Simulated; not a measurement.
# LaSi6N3H18: results and run times by method

LaSi6N3H18 has 28 atoms, and is taken here with a charge of −1 and with spin multiplicity 2. A run at the PBE0-D4/def2-SVP level (272 basis functions) needed 37 s, on 4 threads of an Arm Neoverse V1. Every run below took under a minute.

Neighbour distances include: La–Si 3.22 to 3.69 Å, La–N 2.38 Å, Si–N 1.72 to 1.74 Å, La–H 2.63 to 2.64 Å. Single points, run with an electronic-structure code. Settings: def2-SVP (272 functions); unrestricted; no search from other starts; core potential. Hardware for each run: 4 threads of an Arm Neoverse V1.

| Method | Energy (hartree) | Wall time | Notes |
| --- | --- | --- | --- |
| PBE-D4 | −1942.08429 | 20 s | started from an earlier run |
| r²SCAN-D4 | −1942.95290 | 45 s | started from an earlier run |
| PBE0-D4 | −1942.26160 | 37 s |  |

No ratio to PBE-D4 is drawn for r²SCAN-D4 or PBE0-D4, because of different settings or a start from an earlier run. The highest filled level lies above zero in at least one run, where the extra charge is then held only by the finite basis.

The PBE0-D4 run was launched with `dft run in.yaml --threads 4 --pin off --events-out ev --progress --plain --max-ram 6963MiB`.

Times are wall-clock times, each measured once on a host shared with other jobs, which makes it rough. The times of the program are those of a development build of December 2026. Results belong to these settings; their convergence is not shown here.
